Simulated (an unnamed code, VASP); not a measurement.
# IrBr2F: results and run times by method

The system is a crystal of composition IrBr2F. A run at the r²SCAN level (4 atoms, 10×10×6 k mesh) finished in 1.9 min in the unnamed code, on 1 thread of an AMD EPYC 9R45 (Zen 5).

Starting cell: 4 atoms, space group C2/m, edges of 4.037, 4.037 and 8.649 Å, angles of 109.7°, 109.7° and 59.4°, 27.96 Å³ per atom. Relaxation of cell and atoms, computed with VASP 6.6.1. Further output: populations. Settings: plane waves to 600 eV with PAW (Br, F, Ir); a 6×6×2 k mesh; spin-polarised; PBE. Result: relaxed volume 31.27 Å³/atom, no gap, net moment 2.02 μB.

Another cell: 4 atoms, space group C2/m, edges of 4.625, 4.625 and 8.678 Å, angles of 110°, 110° and 51°, 33.41 Å³ per atom. Single point with forces, stress and populations, run with the unnamed code. Settings: plane waves to 500 eV with PAW; a 10×10×6 k mesh; spin-polarised. r²SCAN took 1.9 min on 1 thread of an AMD EPYC 9R45 (Zen 5). Result: no gap, pressure −1.3 GPa, largest force 0.232 eV/Å, net moment 2.00 μB.

The r²SCAN run was launched with `dft run input.yaml --threads 1 --pin off --max-ram 2560MiB --backend cpu --events-out ev --progress --plain --runs-dir out`.

Each time is the wall time of a single run on a host shared with other jobs, which makes it rough. The unnamed code was a development build of December 2026, and later builds may differ in speed. With spin, its times can include a search for a lower state. Some runs may not have reached the lowest state. Results belong to these settings; their convergence is not shown here.
